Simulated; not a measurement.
How long does CCSD(T) take for CH5AlBF?

CH5AlBF has 9 atoms, and is taken here as neutral and with spin multiplicity 1. A run at the CCSD(T)/def2-TZVPP level (205 basis functions) needed 65 s, on 2 threads of an Arm Neoverse V2. Every run below took under five minutes.

Neighbour distances include: Al–F 1.65 Å, Al–B 2.08 Å, B–C 1.38 Å, Al–H 1.58 Å. No bond of normal length joins CH3AlBF and H2, which come within 2.30 Å. Single points, computed with an electronic-structure code. Settings: def2-TZVPP (205 functions). Hardware for each run: 2 threads of an Arm Neoverse V2.

Method     Energy (hartree)  Correlation energy (hartree)  HOMO–LUMO gap (eV)  Wall time  Notes
PBE-D4     −407.95229        –                             –                   1.9 s
r²SCAN-D4  −408.17465        –                             –                   4.2 s
B3LYP-D4   −408.33424        –                             –                   2.6 s
PBE0-D4    −407.98669        –                             4.82                2.7 s
ωB97M-V    −408.20205        –                             –                   8.5 s
CCSD(T)    −407.54277        −0.66794                      –                   65 s       8 frozen orbitals

With matching settings and hardware, r²SCAN-D4 took about 2.2 times as long as PBE-D4, ωB97M-V about 4.5 times and CCSD(T) about 34 times.

The CCSD(T) run was launched with:
    dft run in.yaml --threads 2 --pin off --events-out ev --progress --plain --max-ram 4352MiB

Times are wall-clock times, each measured once on a shared host, where other jobs can slow it. The program was a development build of December 2026, and later builds may differ in speed. Unless noted, its times include a search for a lower state from other starts. Results belong to these settings; their convergence is not shown here.
